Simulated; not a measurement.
# Timings for CH3AlF2Si: LDA, CCSD(T) and more

CH3AlF2Si (SMILES F[CH]1[AlH][SiH]1F) has 8 atoms, and is taken here as neutral and with spin multiplicity 1. A run at the CCSD(T)/def2-TZVPP level (219 basis functions) needed 3.9 min, on 2 threads of an Arm Neoverse N1. Every run below took under five minutes.

Neighbour distances include: Al–Si 2.38 Å, Si–F 1.61 Å, Si–C 1.88 Å, Al–C 1.95 Å. Single points, run with an electronic-structure code. Each run used 2 threads of an Arm Neoverse N1.

| Method | Basis | Energy (hartree) | Correlation energy (hartree) | HOMO–LUMO gap (eV) | Dipole (D) | Wall time | Notes |
| --- | --- | --- | --- | --- | --- | --- | --- |
| LDA | def2-TZVPP (219 functions) | −767.78614 | – | 2.90 | – | 2.9 s |  |
| BLYP-D4 | def2-TZVPP (219 functions) | −771.60718 | – | 3.02 | – | 5.0 s |  |
| B97M-V | def2-TZVPP (219 functions) | −771.42378 | – | 3.40 | – | 20 s |  |
| r²SCAN-D4 | def2-TZVPP (219 functions) | −771.46637 | – | 3.48 | 2.46 | 12 s | also forces |
| BHLYP-D4 | def2-TZVPP (219 functions) | −771.53093 | – | 6.57 | – | 8.0 s |  |
| HSE06-D4 | def2-TZVPP (219 functions) | −771.13143 | – | 4.06 | – | 8.5 s |  |
| PBE0-D4 | def2-TZVPP (219 functions) | −771.15431 | – | 4.82 | – | 7.5 s |  |
| B2PLYP | def2-TZVPP (219 functions) | −771.24288 | – | – | – | 14 s | 13 frozen orbitals |
| MP2 | def2-QZVPP (401 functions) | −770.39013 | −0.92660 | – | – | 45 s | 13 frozen orbitals |
| RPA@PBE | def2-TZVPP (219 functions) | −770.73608 | −1.37231 | – | – | 13 s | 13 frozen orbitals |
| CCSD(T) | def2-TZVPP (219 functions) | −770.35020 | −0.91378 | – | – | 3.9 min | 13 frozen orbitals |

With matching settings and hardware, B2PLYP/def2-TZVPP took about 4.8 times as long as LDA/def2-TZVPP, RPA@PBE/def2-TZVPP about 4.5 times and CCSD(T)/def2-TZVPP about 79 times. No ratio to LDA/def2-TZVPP is drawn for r²SCAN-D4/def2-TZVPP or MP2/def2-QZVPP, since the runs differ in settings.

The CCSD(T)/def2-TZVPP run was launched with `dft run in.yaml --threads 2 --pin off --events-out ev --progress --plain --max-ram 4352MiB`.

Each time is the wall time of a single run on a shared host, where other jobs can slow it. The program was a development build of December 2026, and later builds may differ in speed. Unless noted, its times include a search for a lower state from other starts. The results hold for the settings shown, and need not be converged.
